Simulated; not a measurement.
# How long does PBE0 take for Al2H3?

Al2H3 has 5 atoms, and is taken here with a charge of +2 and with spin multiplicity 2. A run at the PBE0-D3(BJ)/6-31++G** level (62 basis functions) needed 1.1 s, on 2 threads of an Intel Xeon Platinum 8488C (Sapphire Rapids). Every run below took under ten seconds.

Neighbour distances: Al–Al 2.70 Å, Al–H 1.58 to 1.59 Å. Single point with forces, run with an electronic-structure code. Settings: def2-mTZVPP (59 functions); unrestricted; density fitting. PBE took 0.80 s on 2 threads of an Intel Xeon Platinum 8488C (Sapphire Rapids). Result: energy −485.51678 hartree.

Another geometry was used too. Neighbour distances: Al–Al 2.84 Å, Al–H 1.66 to 1.67 Å. The geometry need not be a minimum. Single point with forces, run with an electronic-structure code. Settings: 6-31++G** (62 functions); restricted open-shell; no search from other starts. PBE0-D3(BJ) took 1.1 s on 2 threads of an Intel Xeon Platinum 8488C (Sapphire Rapids). Result: energy −485.53284 hartree.

The PBE0-D3(BJ)/6-31++G** run was launched with `dft run in.yaml --threads 2 --pin off --events-out ev --progress --plain --max-ram 4352MiB`.

Each time is the wall time of a single run on a shared host, where other jobs can slow it. The program was a development build of December 2026, and later builds may differ in speed. Unless noted, its times include a search for a lower state from other starts. The results hold for the settings shown, and need not be converged.
